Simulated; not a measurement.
# How long does r²SCAN take for CH2GaMgN?

CH2GaMgN has 6 atoms, and is taken here as neutral and with spin multiplicity 1. A run at the r²SCAN-D4/def2-SVP level (88 basis functions) needed 3.3 s, on 2 threads of an Intel Xeon at 2.5 GHz (Skylake/Cascade Lake).

Neighbour distances include: Mg–Ga 2.68 Å, Ga–N 2.25 Å, Mg–C 2.11 Å, C–N 1.17 Å. Single points, run with an electronic-structure code. Hardware for each run: 2 threads of an Intel Xeon at 2.5 GHz (Skylake/Cascade Lake).

| Method | Basis | Energy (hartree) | HOMO–LUMO gap (eV) | Wall time | Notes |
| --- | --- | --- | --- | --- | --- |
| r²SCAN-D4 | def2-SVP (88 functions) | −2218.45643 | 3.02 | 3.3 s | no search from other starts |
| HF | STO-3G (39 functions) | −2190.22024 | – | 2.0 s |  |

No cost ratio is given, since the runs differ in settings.

The r²SCAN-D4/def2-SVP run was launched with `dft run input.yaml --threads 2 --pin off --max-ram 4350MiB --events-out events.jsonl --progress --plain --runs-dir runs`.

Times are wall-clock times, each measured once on a host shared with other jobs, which makes it rough. The program was a development build of December 2026, and later builds may differ in speed. Unless noted, its times include a search for a lower state from other starts. The results hold for the settings shown, and need not be converged.
